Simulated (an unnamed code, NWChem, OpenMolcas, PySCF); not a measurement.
CH6B2O: results and run times by method

CH6B2O has 10 atoms, and is taken here with a charge of +1 and with spin multiplicity 2. A run at the CCSD(T)/def2-SVP level (86 basis functions) finished in 76 s in the unnamed code, on 1 thread of an Arm Neoverse V2.

Neighbour distances include: B–O 1.37 Å, B–C 1.58 Å, B–B 1.68 Å, O–H 0.96 Å. Single points, run with the unnamed code. Settings: def2-SVP (86 functions); unrestricted. Each run used 1 thread of an Arm Neoverse V2.

Method    Energy (hartree)  Correlation energy (hartree)  Wall time  Notes
PBE       −165.93993        –                             9.0 s
SVWN5     −164.65181        –                             5.4 s
r²SCAN    −166.06455        –                             19 s
HF        −165.13474        –                             3.6 s
B3LYP     −166.17479        –                             12 s
HSE06     −165.94750        –                             13 s
ωB97M-V   −166.06728        –                             1.8 min
PBE-QIDH  −165.88204        –                             15 s       4 frozen orbitals
MP2       −165.61591        −0.48117                      3.9 s      4 frozen orbitals
RPA@PBE   −165.93177        −0.83849                      16 s       4 frozen orbitals
CCSD(T)   −165.67799        −0.54325                      76 s       4 frozen orbitals

No ratio to PBE is drawn for the higher levels, because of different settings or searches for a lower state. MP2 gives 89 % of the correlation energy of CCSD(T).

The geometry is the same as above. Single points, computed with PySCF 2.14.0. Settings: def2-SVP (86 functions); unrestricted. Each run used 1 thread of an Arm Neoverse V1.

Method  Energy (hartree)  Notes
PBE     −165.93993
r²SCAN  −166.06455
B3LYP   −166.17479
B2PLYP  −165.97926        4 frozen orbitals

The geometry is the same as above. Single points, computed with OpenMolcas 26.06. Settings: def2-SVP (86 functions). Hardware for each run: 1 thread of an Intel Xeon Platinum 8259CL (Cascade Lake).

Method   Energy (hartree)  Notes
PBE      −165.93993        unrestricted
r²SCAN   −166.06455        unrestricted
HF       −165.13474        unrestricted
B3LYP    −166.17479        unrestricted
CCSD(T)  −165.67804        4 frozen orbitals; restricted open-shell

The geometry is the same as above. Single points, run with NWChem 7.3.0. Settings: def2-SVP (86 functions); unrestricted. Hardware for each run: 1 thread of an AMD EPYC 9R45 (Zen 5).

Method  Energy (hartree)  Correlation energy (hartree)  Notes
PBE     −165.93993        –
HF      −165.13474        –
B3LYP   −166.17479        –
MP2     −165.61591        −0.48117                      4 frozen orbitals

The CCSD(T) (unnamed code) run was launched with:
    dft run run.yaml --threads 1 --pin off --max-ram 3480MiB --events-out events.jsonl --progress --plain --runs-dir runs

Each time is the wall time of a single run on a host shared with other jobs, which makes it rough. The unnamed code was a development build of December 2026, and later builds may differ in speed. Unless noted, its times include a search for a lower state from other starts. Results belong to these settings; their convergence is not shown here.
